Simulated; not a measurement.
# C5H12BP at 2 levels of theory: results, times and hardware

C5H12BP (SMILES CCC=C(C)BP) has 19 atoms, and is taken here as neutral and with spin multiplicity 1. A run at the r²SCAN-D4/def2-SVP level (162 basis functions) took 2.2 s, on 4 threads of an Arm Neoverse V1. Every run below took under ten seconds.

Neighbour distances include: B–P 1.87 Å, C–C 1.34 to 1.53 Å, B–C 1.55 Å, P–H 1.38 Å. Single points, computed with an electronic-structure code. Each one ran with 4 threads of an Arm Neoverse V1.

| Method | Basis | Energy (hartree) | Wall time | Notes |
| --- | --- | --- | --- | --- |
| r²SCAN-D4 | def2-SVP (162 functions) | −563.49214 | 2.2 s | no search from other starts |
| HF | STO-3G (51 functions) | −555.28387 | 0.22 s |  |

No ratio is drawn from the two times, since the runs differ in settings.

The r²SCAN-D4/def2-SVP run was launched with `dft run input.yaml --threads 4 --pin off --max-ram 7830MiB --events-out events.jsonl --progress --plain --runs-dir runs`.

Each time is the wall time of a single run on a host shared with other jobs, which makes it rough. The program was a development build of December 2026, and later builds may differ in speed. Unless noted, its times include a search for a lower state from other starts. The results hold for the settings shown, and need not be converged.
